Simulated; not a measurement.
# C6H16N2 at 3 levels of theory: results, times and hardware

C6H16N2 (SMILES CCNCCNCC) has 24 atoms, and is taken here as neutral and with spin multiplicity 3, which need not be its ground state. A run at the RPA@HF/x2c-TZVPPall level (472 basis functions) finished in 23 s, on one NVIDIA H100 GPU and 4 threads of an AMD EPYC 7R13 (Zen 3). Every run below took under a minute.

Neighbour distances: C–N 1.45 Å, C–C 1.51 to 1.52 Å, N–H 1.01 Å, C–H 1.09 to 1.10 Å. Single points, computed with an electronic-structure code. Settings: restricted open-shell.

| Method | Basis | Energy (hartree) | Correlation energy (hartree) | Dipole (D) | Wall time | Hardware | Notes |
| --- | --- | --- | --- | --- | --- | --- | --- |
| LC-ωPBE | 6-31G (104 functions) | −347.18469 | – | 4.52 | 9.5 s | 4 threads, AMD EPYC 7R13 (Zen 3) | also forces |
| ωB97M-V | def2-TZVPP (472 functions) | −347.47295 | – | 4.55 | 23 s | 1 × NVIDIA H100 + 4 threads, AMD EPYC 7R13 (Zen 3) | also forces |
| RPA@HF | x2c-TZVPPall (472 functions) | −347.25030 | −1.78179 | – | 23 s | 1 × NVIDIA H100 + 4 threads, AMD EPYC 7R13 (Zen 3) | 8 frozen orbitals |

No ratio to LC-ωPBE/6-31G is drawn for RPA@HF/x2c-TZVPPall, since the runs differ in hardware and settings.

The RPA@HF/x2c-TZVPPall run was launched with `dft run in.yaml --threads 4 --pin off --events-out ev --progress --plain --max-ram 63488MiB --backend cuda --devices 0, --max-vram 37GiB`.

Times are wall-clock times, each measured once on a shared host, where other jobs can slow it. Other jobs may have used the GPU too. The times of the program are those of a development build of December 2026. Unless noted, its times include a search for a lower state from other starts. Results belong to these settings; their convergence is not shown here.
